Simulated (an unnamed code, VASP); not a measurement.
Timings for Cs2Mo: PBE and r²SCAN

The system is a crystal of composition Cs2Mo. A run at the r²SCAN+U level (12 atoms, 4×3×3 k mesh) needed 29 min in VASP, with 4 MPI ranks on an Intel Xeon Platinum 8375C (Ice Lake).

Starting cell: 12 atoms, space group Pnma, edges of 8.499, 6.551 and 11.586 Å, angles of 90°, 53.76 Å³ per atom. Relaxation of cell and atoms, computed with the unnamed code. Settings: plane waves to 420 eV with PAW; a 6×6×4 k mesh; no spin polarisation; PBE. Result: relaxed volume 62.29 Å³/atom, no gap.

Another cell: 12 atoms, space group Pnma, edges of 6.555, 11.593 and 8.504 Å, angles of 90°, 53.86 Å³ per atom. Single point with forces and stress, computed with VASP 6.6.1. Settings: plane waves to 550 eV with PAW (Cs_sv, Mo_sv); a 4×3×3 k mesh; no spin polarisation. r²SCAN+U (U = 1.14 eV on Mo) took 29 min with 4 MPI ranks on an Intel Xeon Platinum 8375C (Ice Lake). Result: no gap, pressure −1.0 GPa, largest force 0.161 eV/Å.

The time of r²SCAN+U includes a first step with PBE, which took 7.4 min.

Each step of the r²SCAN+U run was launched with:
    mpirun -np 4 vasp_std > vasp.out

Times are wall-clock times, each measured once on a host shared with other jobs, which makes it rough. The unnamed code was a development build of December 2026. The results hold for the settings shown, and need not be converged.
